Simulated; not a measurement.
# GaAsH4 at 13 levels of theory: results, times and hardware

GaAsH4 has 6 atoms, and is taken here as neutral and with spin multiplicity 5, which need not be its ground state. A run at the CCSDT(Q)/cc-pVDZ level (74 basis functions) took 1.8 min, on 1 thread of an Intel Xeon Platinum 8259CL (Cascade Lake). Every run below took under five minutes.

Neighbour distances: Ga–As 2.43 Å, As–H 1.68 Å, Ga–H 1.57 Å. Single points, run with an electronic-structure code. Each one ran with 1 thread of an Intel Xeon Platinum 8259CL (Cascade Lake).

| Method | Basis | Energy (hartree) | Correlation energy (hartree) | Dipole (D) | Wall time | Notes |
| --- | --- | --- | --- | --- | --- | --- |
| LDA | cc-pVDZ (74 functions) | −4156.42269 | – | – | 12 s | unrestricted |
| PBE | cc-pVDZ (74 functions) | −4162.15682 | – | – | 20 s | unrestricted |
| r²SCAN | cc-pVDZ (74 functions) | −4162.77425 | – | 3.17 | 27 s | unrestricted; also forces |
| HF | cc-pVDZ (74 functions) | −4159.45865 | – | – | 12 s | unrestricted |
| B3LYP | cc-pVDZ (74 functions) | −4162.88422 | – | – | 15 s | unrestricted |
| PBE0 | cc-pVDZ (74 functions) | −4162.26364 | – | 3.27 | 9.5 s | unrestricted; also forces |
| r²SCANh | cc-pVDZ (74 functions) | −4162.75815 | – | – | 24 s | unrestricted |
| B2PLYP | cc-pVDZ (74 functions) | −4161.93224 | – | – | 11 s | 28 frozen orbitals; unrestricted |
| MP2 | 6-31G (66 functions) | −4159.21623 | −0.40758 | – | 12 s | 18 frozen orbitals; restricted open-shell |
| RPA@PBE | cc-pVDZ (74 functions) | −4159.76393 | −0.35359 | – | 30 s | 28 frozen orbitals; unrestricted |
| SC-NEVPT2(8,8) | 6-31G (66 functions) | −4158.91294 | – | – | 31 s | frozen core; restricted open-shell |
| CCSD(T) | cc-pVDZ (74 functions) | −4159.65994 | −0.20129 | – | 25 s | 28 frozen orbitals; unrestricted; also forces |
| CCSDT(Q) | cc-pVDZ (74 functions) | −4159.66165 | −0.20299 | – | 1.8 min | 28 frozen orbitals; unrestricted |

No ratio to PBE/cc-pVDZ is drawn for the higher levels, because of different settings or searches for a lower state. CCSDT(Q)/cc-pVDZ lies 1.71 millihartree below CCSD(T)/cc-pVDZ.

The CCSDT(Q)/cc-pVDZ run was launched with `dft run in.yaml --threads 1 --pin off --events-out ev --progress --plain --max-ram 2393MiB`.

Each time is the wall time of a single run on a host shared with other jobs, which makes it rough. The times of the program are those of a development build of December 2026. Unless noted, its times include a search for a lower state from other starts. Results belong to these settings; their convergence is not shown here.
